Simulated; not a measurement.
# C2H9AsSi: results and run times by method

C2H9AsSi (SMILES [SiH3]CC[AsH2]) has 13 atoms, and is taken here as neutral and with spin multiplicity 1. A run at the CCSD(T)/def2-TZVPP level (278 basis functions) finished in 5.3 min, on 4 threads of an Arm Neoverse V1.

Neighbour distances include: C–As 1.98 Å, Si–C 1.88 Å, C–C 1.52 Å, As–H 1.53 Å. Single points, computed with an electronic-structure code. Hardware for each run: 4 threads of an Arm Neoverse V1.

| Method | Basis | Energy (hartree) | Correlation energy (hartree) | HOMO–LUMO gap (eV) | Dipole (D) | Wall time | Notes |
| --- | --- | --- | --- | --- | --- | --- | --- |
| PBE-D4 | def2-TZVPP (278 functions) | −2606.41553 | – | 5.37 | 0.34 | 3.4 s | also forces |
| r²SCAN-D4 | def2-TZVPP (278 functions) | −2606.93179 | – | 5.94 | 0.44 | 7.0 s | also forces |
| PBE0-D4 | def2-TZVPP (278 functions) | −2606.52939 | – | 7.26 | – | 4.2 s |  |
| ωB97M-V | def2-TZVPP (278 functions) | −2606.80712 | – | 11.03 | 0.34 | 17 s | also forces |
| ωB97X-V | def2-TZVPP (278 functions) | −2606.74655 | – | 11.44 | – | 12 s |  |
| B2PLYP | def2-TZVPP (278 functions) | −2606.44085 | – | – | – | 8.0 s | 16 frozen orbitals |
| MP2 | def2-QZVPP (543 functions) | −2605.26732 | −1.07535 | – | – | 37 s | 16 frozen orbitals |
| CCSD(T) | def2-TZVPP (278 functions) | −2604.98033 | −0.84660 | – | – | 5.3 min | 16 frozen orbitals |

At the same numerical settings on the same kind of machine, r²SCAN-D4/def2-TZVPP took about 2.1 times as long as PBE-D4/def2-TZVPP, and ωB97M-V/def2-TZVPP about 4.8 times. No ratio to PBE-D4/def2-TZVPP is drawn for the other higher levels, since the runs differ in settings.

The CCSD(T)/def2-TZVPP run was launched with `dft run in.yaml --threads 4 --pin off --events-out ev --progress --plain --max-ram 10444MiB`.

Each time is the wall time of a single run on a host shared with other jobs, which makes it rough. The times of the program are those of a development build of December 2026. Unless noted, its times include a search for a lower state from other starts. Results belong to these settings; their convergence is not shown here.
